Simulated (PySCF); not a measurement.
The cost of calculations on In2H6

In2H6 has 8 atoms, and is taken here as neutral and with spin multiplicity 1. A run at the CCSD(T)/def2-TZVPP level (184 basis functions) needed 6.6 min in PySCF, on 2 threads of an Intel Xeon Platinum 8488C (Sapphire Rapids). Every run below took under ten minutes.

Neighbour distances: In–In 2.94 Å, In–H 1.71 to 1.94 Å. Single points, run with PySCF 2.14.0. Settings: def2-TZVPP (184 functions); density fitting; core potential. Hardware for each run: 2 threads of an Intel Xeon Platinum 8488C (Sapphire Rapids).

Method     Energy (hartree)  Correlation energy (hartree)  HOMO–LUMO gap (eV)  Wall time  Notes
PBE-D4     −383.80704        –                             5.20                9.3 s
SVWN5      −383.13371        –                             4.98                6.9 s
r²SCAN-D4  −383.95991        –                             5.78                15 s
B3LYP-D4   −383.97267        –                             6.68                6.9 s
PBE0-D4    −383.81460        –                             7.07                6.9 s
ωB97M-V    −383.68767        –                             10.74               35 s
B2PLYP     −383.37514        –                             –                   7.8 s      8 frozen orbitals
MP2        −382.47948        −0.62854                      –                   2.4 s      8 frozen orbitals
CCSD(T)    −382.51913        −0.66819                      –                   6.6 min    8 frozen orbitals

At the same numerical settings on the same kind of machine, ωB97M-V took about 3.7 times as long as PBE-D4, B2PLYP about 0.84 times and CCSD(T) about 43 times. A ratio under one can come from fewer iterations or a quieter host. No ratio to PBE-D4 is drawn for MP2, because of a very short run. MP2 gives 94 % of the correlation energy of CCSD(T).

The CCSD(T) run was launched with:
    python input.py

Each time is the wall time of a single run on a shared host, where other jobs can slow it. The results hold for the settings shown, and need not be converged.
